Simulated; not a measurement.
# How long does HSE06 take for Al33P31?

The system is a supercell of composition Al33P31 with a charge of +2 per cell. A run at the HSE06 level (64 atoms, 1×1×1 shifted k mesh) finished in 2.6 min, on 7 threads of an Arm Neoverse V2. Every run below took under five minutes.

Cell: 64 atoms, edges of 10.940 Å, angles of 90°, 20.46 Å³ per atom. Single point with forces, populations and analysis of states, computed with an electronic-structure code. Settings: plane waves to 420 eV with PAW; a 1×1×1 shifted k mesh; no spin polarisation; symmetry off. HSE06 took 2.6 min on 7 threads of an Arm Neoverse V2. Result: gap 1.01 eV, largest force 0.228 eV/Å.

Starting cell: 64 atoms, edges of 10.940 Å, angles of 90°, 20.46 Å³ per atom. Its atoms' positions may differ from those above. Relaxation of the atoms, run with an electronic-structure code. Further output: populations. Settings: plane waves to 420 eV with PAW; a 1×1×1 shifted k mesh; no spin polarisation; symmetry off. PBEsol took 34 s on 7 threads of an Arm Neoverse V2. Result: gap 0.53 eV.

The HSE06 run was launched with `dft run in.yaml --threads 7 --pin off --max-ram 13300MiB --runs-dir r --events-out ev --progress --plain`.

Each time is the wall time of a single run on a shared host, where other jobs can slow it. The times of the program are those of a development build of December 2026. Gaps lie between the cell's highest filled and lowest empty level on the k mesh. Results belong to these settings; their convergence is not shown here.
